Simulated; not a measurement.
# What PBE and PBE0 cost for Al6S

Al6S has 7 atoms, and is taken here with a charge of +1 and with spin multiplicity 2. A run at the PBE0-D4/def2-TZVP level (259 basis functions) needed 53 s, on 4 threads of an Arm Neoverse V2. Every run below took under a minute.

Neighbour distances: Al–S 2.45 to 2.75 Å, Al–Al 2.51 to 2.84 Å. Single points, computed with an electronic-structure code. Settings: def2-TZVP (259 functions); unrestricted; no search from other starts. Each one ran with 4 threads of an Arm Neoverse V2.

| Method | Energy (hartree) | Wall time | Notes |
| --- | --- | --- | --- |
| PBE-D4 | −1851.73101 | 11 s | started from an earlier run |
| LC-ωPBE | −1851.94987 | 34 s | started from an earlier run |
| PBE0-D4 | −1851.86749 | 53 s |  |

No ratio to PBE-D4 is drawn for LC-ωPBE or PBE0-D4, because of different settings or a start from an earlier run. ⟨S²⟩ of the unrestricted determinant reaches 1.41, against 0.75 for a pure spin state.

The PBE0-D4 run was launched with `dft run in.yaml --threads 4 --pin off --events-out ev --progress --plain --max-ram 4787MiB`.

Times are wall-clock times, each measured once on a shared host, where other jobs can slow it. The program was a development build of December 2026, and later builds may differ in speed. Results belong to these settings; their convergence is not shown here.
